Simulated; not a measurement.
# What PBE and PBE0 cost for C6H15BrGe

C6H15BrGe has 23 atoms, and is taken here as neutral and with spin multiplicity 3, which need not be its ground state. A run at the PBE0-D4/def2-TZVP level (372 basis functions) needed 2.3 min, on 4 threads of an Arm Neoverse V2. Every run below took under five minutes.

Neighbour distances: Ge–Br 2.37 Å, Ge–C 1.97 Å, C–C 1.53 Å, C–H 1.11 Å. Single points, computed with an electronic-structure code. Settings: def2-TZVP (372 functions); unrestricted; no search from other starts. Hardware for each run: 4 threads of an Arm Neoverse V2.

| Method | Energy (hartree) | Wall time | Notes |
| --- | --- | --- | --- |
| PBE-D4 | −4887.74929 | 39 s | started from an earlier run |
| r²SCAN-D4 | −4888.59829 | 84 s | started from an earlier run |
| PBE0-D4 | −4887.92388 | 2.3 min |  |

No ratio to PBE-D4 is drawn for r²SCAN-D4 or PBE0-D4, because of different settings or a start from an earlier run.

The PBE0-D4 run was launched with `dft run in.yaml --threads 4 --pin off --events-out ev --progress --plain --max-ram 6963MiB`.

Times are wall-clock times, each measured once on a host shared with other jobs, which makes it rough. The program was a development build of December 2026, and later builds may differ in speed. Results belong to these settings; their convergence is not shown here.
